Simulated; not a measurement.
# BSiNH8: results and run times by method

BSiNH8 has 11 atoms, and is taken here as neutral and with spin multiplicity 1. A geometry optimisation at the B3LYP-D4/6-31G* level (65 basis functions) took 49 s, on 1 thread of an Arm Neoverse V1. Every run below took under a minute.

Neighbour distances at the start: B–Si 1.97 Å, Si–H 1.50 Å, N–H 1.02 to 1.04 Å, B–H 1.20 Å. No bond of normal length joins BSiH5 and NH3, which come within 2.44 Å. Geometry optimisation, computed with an electronic-structure code. Settings: 6-31G* (65 functions). B3LYP-D4 took 49 s on 1 thread of an Arm Neoverse V1. Result: energy −373.91885 hartree, dipole 6.18 D.

Neighbour distances at the start: B–Si 1.97 Å, Si–H 1.50 Å, N–H 1.02 to 1.04 Å, B–H 1.20 Å. No bond of normal length joins BSiH5 and NH3, which come within 2.47 Å. Geometry optimisation, computed with an electronic-structure code. Settings: 6-31G* (65 functions). r²SCAN-D4 took 24 s on 1 thread of an AMD EPYC 9R45 (Zen 5). Result: energy −373.79324 hartree, dipole 6.19 D.

The B3LYP-D4 run was launched with `dft run input.yaml --threads 1 --pin off --max-ram 2048MiB --backend cpu --events-out ev --progress --plain --runs-dir out`.

Times are wall-clock times, each measured once on a host shared with other jobs, which makes it rough. The times of the program are those of a development build of December 2026. Unless noted, its times include a search for a lower state from other starts. Results belong to these settings; their convergence is not shown here.
